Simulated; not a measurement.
# The cost of calculations on B32P31H

The system is a supercell of composition B32P31H with a charge of +2 per cell. A run at the HSE06 level (64 atoms, 1×1×1 shifted k mesh) finished in 91 s, on 7 threads of an Arm Neoverse V2. Every run below took under five minutes.

Cell: 64 atoms, edges of 9.040 Å, angles of 90°, 11.54 Å³ per atom. Single point with forces, populations and analysis of states, run with an electronic-structure code. Settings: plane waves to 420 eV with PAW; a 1×1×1 shifted k mesh; no spin polarisation; symmetry off. HSE06 took 91 s on 7 threads of an Arm Neoverse V2. Result: largest force 0.269 eV/Å.

At one k point in this cell, the results of HSE06 may be off.

Starting cell: 64 atoms, edges of 9.040 Å, angles of 90°, 11.54 Å³ per atom. Its atoms' positions may differ from those above. Relaxation of the atoms, computed with an electronic-structure code. Further output: populations. Settings: plane waves to 420 eV with PAW; a 1×1×1 shifted k mesh; no spin polarisation; symmetry off. PBEsol took 40 s on 7 threads of an Arm Neoverse V2. Result: gap 1.00 eV.

The HSE06 run was launched with `dft run in.yaml --threads 7 --pin off --max-ram 13300MiB --runs-dir r --events-out ev --progress --plain`.

Times are wall-clock times, each measured once on a host shared with other jobs, which makes it rough. The times of the program are those of a development build of December 2026. Gaps lie between the cell's highest filled and lowest empty level on the k mesh. Results belong to these settings; their convergence is not shown here.
